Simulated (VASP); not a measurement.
# The cost of calculations on YCo3B2

The system is a crystal of composition YCo3B2. A run at the r²SCAN level (6 atoms, 5×5×6 k mesh) finished in 6.8 min in VASP, with 1 MPI rank on an Intel Xeon.

Cell: 6 atoms, space group P6/mmm, edges of 5.033, 5.033 and 3.038 Å, angles of 90°, 90° and 120°, 11.11 Å³ per atom. Single points with forces, stress and populations, run with VASP 6.6.1. Settings: spin-polarised.
- LDA (plane waves to 600 eV with PAW (B, Co, Y_sv); 9×9×12 mesh): 5.6 min with 1 MPI rank on an Intel Xeon Platinum 8488C (Sapphire Rapids); no gap, pressure −16.5 GPa, net moment 0.00 μB
- PBE (plane waves to 520 eV with PAW (B, Co, Y_sv); 6×6×9 mesh; also fields on a grid): 7.6 min with 1 MPI rank on an Intel Xeon Platinum 8375C (Ice Lake); no gap, pressure −4.2 GPa, net moment 0.12 μB
- r²SCAN (plane waves to 660 eV with PAW (B, Co, Y_sv); 5×5×6 mesh): 6.8 min with 1 MPI rank on an Intel Xeon; no gap, pressure −8.1 GPa, net moment 0.00 μB

No ratio to PBE is drawn for r²SCAN, since the runs differ in hardware and settings. The time of r²SCAN includes a first step with PBE, which took 1.7 min.

The starting cell is the same as above. Relaxation of cell and atoms, run with VASP 6.6.1. Further output: populations. Settings: plane waves to 660 eV with PAW (B, Co, Y_sv); a 5×5×7 k mesh; spin-polarised. r²SCAN took 32 min with 1 MPI rank on an Intel Xeon. Result: relaxed volume 10.71 Å³/atom, no gap, net moment 0.94 μB.

The time of r²SCAN includes a first relaxation with PBE, which took 4.6 min.

Each step of the r²SCAN (single point) run was launched with `mpirun -np 1 vasp_std > vasp.out`.

Times are wall-clock times, each measured once on a shared host, where other jobs can slow it. Some runs may not have reached the lowest state. The results hold for the settings shown, and need not be converged.
